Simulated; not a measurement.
# Timings for CH6BFO: PBE, CCSD(T) and more

CH6BFO has 10 atoms, and is taken here as neutral and with spin multiplicity 1. A run at the CCSD(T)/def2-TZVPP level (208 basis functions) took 33 s, on 4 threads of a virtual AMD Turin. Every run below took under a minute.

Neighbour distances include: C–O 1.42 Å, B–O 1.35 Å, F–H 0.94 Å, C–H 1.09 Å. No bond of normal length joins CH5BO and HF, which come within 1.68 Å. The geometry need not be a minimum. Single points, run with an electronic-structure code. Each run used 4 threads of a virtual AMD Turin.

| Method | Basis | Energy (hartree) | Correlation energy (hartree) | HOMO–LUMO gap (eV) | Wall time | Notes |
| --- | --- | --- | --- | --- | --- | --- |
| LDA | def2-TZVPP (208 functions) | −239.89040 | – | – | 0.70 s |  |
| PBE-D4 | def2-TZVPP (208 functions) | −241.48402 | – | – | 1.0 s |  |
| B97M-V | def2-TZVPP (208 functions) | −241.70894 | – | – | 2.6 s |  |
| r²SCAN-D4 | def2-TZVPP (208 functions) | −241.63715 | – | – | 1.5 s |  |
| HF | STO-3G (26 functions) | −237.14451 | – | – | 0.15 s |  |
| B3LYP-D4 | def2-TZVPP (208 functions) | −241.78710 | – | – | 1.4 s |  |
| PBE0-D4 | def2-TZVPP (208 functions) | −241.49961 | – | 8.46 | 1.2 s |  |
| ωB97M-V | def2-TZVPP (208 functions) | −241.66734 | – | – | 3.0 s |  |
| B2PLYP | def2-TZVPP (208 functions) | −241.59702 | – | – | 2.2 s | 4 frozen orbitals |
| MP2 | def2-QZVPP (408 functions) | −241.34893 | −0.85605 | – | 9.0 s | 4 frozen orbitals |
| RPA@PBE | def2-TZVPP (208 functions) | −241.71652 | −1.27933 | – | 2.5 s | 4 frozen orbitals |
| CCSD(T) | def2-TZVPP (208 functions) | −241.33079 | −0.84980 | – | 33 s | 4 frozen orbitals |

With matching settings and hardware, B2PLYP/def2-TZVPP took about 2.2 times as long as PBE-D4/def2-TZVPP, RPA@PBE/def2-TZVPP about 2.5 times and CCSD(T)/def2-TZVPP about 33 times. No ratio to PBE-D4/def2-TZVPP is drawn for MP2/def2-QZVPP, since the runs differ in settings.

The CCSD(T)/def2-TZVPP run was launched with `dft run in.yaml --threads 4 --pin off --events-out ev --progress --plain --max-ram 9574MiB`.

Each time is the wall time of a single run on a shared host, where other jobs can slow it. The program was a development build of December 2026, and later builds may differ in speed. Unless noted, its times include a search for a lower state from other starts. Results belong to these settings; their convergence is not shown here.
